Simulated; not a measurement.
# C2H4AlF: results and run times by method

C2H4AlF (SMILES C[CH][Al+][F]) has 8 atoms, and is taken here with a charge of +1 and with spin multiplicity 2. A run at the CCSD(T)/def2-SVP level (80 basis functions) took 14 s, on 1 thread of an Arm Neoverse V1. Every run below took under a minute.

Neighbour distances: Al–F 1.64 Å, Al–C 1.89 Å, C–C 1.48 Å, C–H 1.10 to 1.12 Å. Single points, computed with an electronic-structure code. Settings: unrestricted. Each run used 1 thread of an Arm Neoverse V1.

| Method | Basis | Energy (hartree) | Correlation energy (hartree) | Wall time | Notes |
| --- | --- | --- | --- | --- | --- |
| MP2 | def2-TZVPP (191 functions) | −419.87947 | −0.61832 | 6.9 s | 8 frozen orbitals |
| CCSD(T) | def2-SVP (80 functions) | −419.49521 | −0.53564 | 14 s | 8 frozen orbitals |

No cost ratio is given, since the runs differ in settings.

Another geometry was used too. Neighbour distances: Al–F 1.62 Å, Al–C 1.94 Å, C–C 1.46 Å, C–H 1.09 to 1.10 Å. Single point, computed with an electronic-structure code. Settings: def2-SVP (80 functions); unrestricted; no search from other starts. r²SCAN-D4 took 3.9 s on 1 thread of an Arm Neoverse V1. Result: energy −420.27517 hartree.

The CCSD(T)/def2-SVP run was launched with `dft run input.yaml --threads 1 --pin off --max-ram 2610MiB --events-out events.jsonl --progress --plain --runs-dir runs`.

Each time is the wall time of a single run on a host shared with other jobs, which makes it rough. The times of the program are those of a development build of December 2026. Unless noted, its times include a search for a lower state from other starts. Results belong to these settings; their convergence is not shown here.
